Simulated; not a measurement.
# The cost of calculations on GaNH6O2

GaNH6O2 has 10 atoms, and is taken here as neutral and with spin multiplicity 1. A geometry optimisation at the PBE0-D4/def2-mTZVP level (121 basis functions) needed 61 s, on 2 threads of an Arm Neoverse V2. Every run below took under five minutes.

Neighbour distances at the start: Ga–O 1.78 Å, Ga–H 1.57 Å, O–H 0.96 Å, N–H 1.01 to 1.04 Å. No bond of normal length joins GaH3O2 and NH3, which come within 1.87 Å. Geometry optimisation, computed with an electronic-structure code. Settings: def2-mTZVP (121 functions). PBE0-D4 took 61 s on 2 threads of an Arm Neoverse V2. Result: energy −2133.34449 hartree, dipole 3.62 D.

Neighbour distances at the start: Ga–O 1.78 Å, Ga–H 1.57 Å, O–H 0.97 Å, N–H 1.02 to 1.04 Å. No bond of normal length joins GaH3O2 and NH3, which come within 1.87 Å. Geometry optimisation, run with an electronic-structure code. Settings: def2-mTZVP (121 functions). r²SCAN took 42 s on 4 threads of an Arm Neoverse V2. Result: energy −2133.70550 hartree, dipole 3.55 D.

The PBE0-D4 run was launched with `dft run input.yaml --threads 2 --pin off --max-ram 3072MiB --backend cpu --events-out ev --progress --plain --runs-dir out`.

Each time is the wall time of a single run on a host shared with other jobs, which makes it rough. The times of the program are those of a development build of December 2026. Unless noted, its times include a search for a lower state from other starts. Results belong to these settings; their convergence is not shown here.
